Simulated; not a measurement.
C3H9BrGe at 11 levels of theory: results, times and hardware

C3H9BrGe (SMILES [CH3][Ge]([CH3])([CH3])[Br]) has 14 atoms, and is taken here as neutral and with spin multiplicity 1. A run at the CCSD(T)/def2-TZVPP level (315 basis functions) took 12 s, on one NVIDIA H100 GPU and 2 threads of an AMD EPYC 7R13 (Zen 3). Every run below took under a minute.

Neighbour distances: Ge–Br 2.34 Å, Ge–C 1.95 Å, C–H 1.09 Å. Single points, run with an electronic-structure code. Each one ran with one NVIDIA H100 GPU and 2 threads of an AMD EPYC 7R13 (Zen 3).

Method     Basis                       Energy (hartree)  Correlation energy (hartree)  HOMO–LUMO gap (eV)  Dipole (D)  Wall time  Notes
LDA        def2-TZVPP (315 functions)  −4763.14288       –                             5.87                –           5.5 s
revPBE-D4  def2-TZVPP (315 functions)  −4770.62824       –                             6.05                –           4.3 s
B97M-V     def2-TZVPP (315 functions)  −4770.17399       –                             6.83                –           6.0 s
r²SCAN-D4  def2-TZVPP (315 functions)  −4770.92431       –                             6.63                2.95        3.6 s      also forces
HSE06-D4   def2-TZVPP (315 functions)  −4770.31741       –                             7.44                –           7.0 s
PBE0-D4    def2-TZVPP (315 functions)  −4770.32098       –                             8.21                –           5.5 s
ωB97X-V    def2-TZVPP (315 functions)  −4770.56405       –                             12.66               –           6.0 s
PBE-QIDH   def2-TZVPP (315 functions)  −4769.66524       –                             –                   –           5.5 s      21 frozen orbitals
MP2        def2-QZVPP (619 functions)  −4768.53740       −1.68722                      –                   –           9.0 s      21 frozen orbitals
RPA@PBE    def2-TZVPP (315 functions)  −4768.40761       −1.72192                      –                   –           4.6 s      21 frozen orbitals
CCSD(T)    def2-TZVPP (315 functions)  −4767.91171       −1.15773                      –                   –           12 s       21 frozen orbitals

No ratio to LDA/def2-TZVPP is drawn for the higher levels, because of different settings or a GPU on a shared host.

The CCSD(T)/def2-TZVPP run was launched with:
    dft run in.yaml --threads 2 --pin off --events-out ev --progress --plain --max-ram 32768MiB --backend cuda --devices 0, --max-vram 18GiB

Times are wall-clock times, each measured once on a shared host, where other jobs can slow it. Other jobs may have used the GPU too. The program was a development build of December 2026, and later builds may differ in speed. Unless noted, its times include a search for a lower state from other starts. Results belong to these settings; their convergence is not shown here.
